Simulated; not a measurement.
# C7H5BrO2Ru: results and run times by method

C7H5BrO2Ru has 16 atoms, and is taken here with a charge of −1 and with spin multiplicity 2. A run at the PBE0-D4/def2-TZVP level (397 basis functions) finished in 45 s, on 4 threads of an Intel Xeon Platinum 8259CL (Cascade Lake).

Neighbour distances include: Ru–Br 2.53 Å, Ru–C 1.86 to 2.30 Å, C–O 1.16 Å, C–C 1.43 to 1.45 Å. Single points, run with an electronic-structure code. Settings: def2-TZVP (397 functions); unrestricted; no search from other starts; core potential. Hardware for each run: 4 threads of an Intel Xeon Platinum 8259CL (Cascade Lake).

| Method | Energy (hartree) | Wall time | Notes |
| --- | --- | --- | --- |
| PBE-D4 | −3088.78011 | 19 s | started from an earlier run |
| r²SCAN-D4 | −3089.41562 | 31 s | started from an earlier run |
| PBE0-D4 | −3088.81635 | 45 s |  |

No ratio to PBE-D4 is drawn for r²SCAN-D4 or PBE0-D4, because of different settings or a start from an earlier run. The highest filled level lies above zero in at least one run, where the extra charge is then held only by the finite basis.

The PBE0-D4 run was launched with `dft run in.yaml --threads 4 --pin off --events-out ev --progress --plain --max-ram 6963MiB`.

Times are wall-clock times, each measured once on a shared host, where other jobs can slow it. The times of the program are those of a development build of December 2026. Results belong to these settings; their convergence is not shown here.
